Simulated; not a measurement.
# NaSr3IrO6 at 2 levels of theory: results, times and hardware

The system is a periodic cell of composition NaSr3IrO6. A run at the r²SCAN level (22 atoms, 5×5×5 k mesh) needed 70 s, on 1 thread of an AMD EPYC 9R14 (Zen 4).

Cell: 22 atoms, space group R-3c, edges of 6.832 Å, angles of 90.8°, 14.49 Å³ per atom. Single points with forces, stress, populations and field gradients, computed with an electronic-structure code. Settings: a 5×5×5 k mesh; no spin polarisation. Hardware for each run: 1 thread of an AMD EPYC 9R14 (Zen 4).
- PBE (plane waves to 420 eV with PAW; also fields on a grid): 40 s; no gap, pressure −1.2 GPa, largest force 0.128 eV/Å
- r²SCAN (plane waves to 500 eV with PAW): 70 s; no gap, pressure −4.4 GPa, largest force 0.371 eV/Å

No ratio is drawn from the two times, since the runs differ in settings.

The r²SCAN run was launched with `dft run input.yaml --threads 1 --pin off --max-ram 2560MiB --backend cpu --events-out ev --progress --plain --runs-dir out`.

Each time is the wall time of a single run on a shared host, where other jobs can slow it. The times of the program are those of a development build of December 2026. Results belong to these settings; their convergence is not shown here.
